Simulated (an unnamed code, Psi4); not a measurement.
# Si2H3F at 15 levels of theory: results, times and hardware

Si2H3F has 6 atoms, and is taken here as neutral and with spin multiplicity 1. A run at the CCSD(T)/def2-SVP level (65 basis functions) needed 1.4 s in the unnamed code, on 1 thread of an Arm Neoverse V1.

Neighbour distances: Si–Si 2.44 Å, Si–F 1.65 Å, Si–H 1.50 Å. Single points, run with the unnamed code. Settings: def2-SVP (65 functions). Each one ran with 1 thread of an Arm Neoverse V1.

| Method | Energy (hartree) | Correlation energy (hartree) | Wall time | Notes |
| --- | --- | --- | --- | --- |
| BLYP | −680.33836 | – | 1.1 s |  |
| PBE | −679.95482 | – | 1.2 s |  |
| r²SCAN | −680.25175 | – | 2.4 s |  |
| HF | −678.77212 | – | 0.41 s |  |
| B3LYP | −680.39621 | – | 1.4 s |  |
| CAM-B3LYP | −680.33587 | – | 1.6 s |  |
| PBE0-D4 | −680.01282 | – | 1.4 s |  |
| B2PLYP | −680.02100 | – | 2.1 s | 11 frozen orbitals |
| MP2 | −679.13723 | −0.36510 | 0.56 s | 11 frozen orbitals |
| RPA@PBE | −679.37324 | −0.63761 | 1.8 s | 11 frozen orbitals |
| CCSD(T) | −679.18754 | −0.41542 | 1.4 s | 11 frozen orbitals |

On like hardware and at like settings, PBE0-D4 took about 1.1 times as long as PBE, B2PLYP about 1.8 times and RPA@PBE about 1.5 times. No ratio to PBE is drawn for r²SCAN, MP2 or CCSD(T), because of different settings, a very short run or possibly different loads on the hosts. MP2 gives 88 % of the correlation energy of CCSD(T).

Another geometry was used too. Neighbour distances: Si–Si 2.27 Å, Si–F 1.66 Å, Si–H 1.46 to 1.47 Å. Single points, run with Psi4 1.11. Settings: def2-SVPD (95 functions).

| Method | Energy (hartree) | Correlation energy (hartree) | HOMO–LUMO gap (eV) | Dipole (D) | Hardware | Notes |
| --- | --- | --- | --- | --- | --- | --- |
| M06-L | −680.33838 | – | 1.66 | 1.35 | 1 thread, Intel Xeon 6975P-C (Granite Rapids) | also forces |
| BHLYP | −680.31962 | – | 5.03 | 1.44 | 1 thread, Intel Xeon 6975P-C (Granite Rapids) |  |
| DSD-PBEP86 | −679.61439 | – | – | – | 1 thread, Intel Xeon at 2.6 GHz (Ice Lake) | 11 frozen orbitals; density fitting for correlation |
| MP3 | −679.18968 | −0.41444 | – | – | 1 thread, Intel Xeon at 2.6 GHz (Ice Lake) | 11 frozen orbitals |

No ratio to M06-L is drawn for BHLYP, DSD-PBEP86 or MP3, since the runs differ in hardware or settings.

The CCSD(T)/def2-SVP run was launched with `dft run input.yaml --threads 1 --pin off --max-ram 3480MiB --events-out events.jsonl --progress --plain --runs-dir runs`.

Each time is the wall time of a single run on a host shared with other jobs, which makes it rough. The times of the unnamed code are those of a development build of December 2026. Unless noted, its times include a search for a lower state from other starts. The results hold for the settings shown, and need not be converged.
